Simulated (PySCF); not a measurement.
# C4H5NO at 2 levels of theory: results, times and hardware

C4H5NO (SMILES C=C1NC=CO1) has 11 atoms, and is taken here as neutral and with spin multiplicity 1. An NMR calculation at the PBE0/pcSseg-1 level (127 basis functions) needed 15 s in PySCF, on 1 thread of an Arm Neoverse N1.

Neighbour distances include: C–O 1.37 Å, C–N 1.38 to 1.39 Å, C–C 1.34 Å, N–H 1.01 Å. NMR calculation, computed with PySCF 2.14.0 (with in-house routines). Settings: pcSseg-1 (127 functions); density fitting. PBE0 took 15 s on 1 thread of an Arm Neoverse N1. Result: mean C shielding 69.4 ppm, mean H shielding 26.62 ppm, HOMO–LUMO gap 5.71 eV.

The geometry is the same as above. Single point, run with PySCF 2.14.0 (with in-house routines). Settings: def2-TZVP (216 functions); density fitting. ωB97X-D3(BJ) took 19 s on 1 thread of an Arm Neoverse N1. Result: energy −285.56411 hartree, HOMO–LUMO gap 10.07 eV, dipole 3.14 D.

Each time is the wall time of a single run on a shared host, where other jobs can slow it. The results hold for the settings shown, and need not be converged.
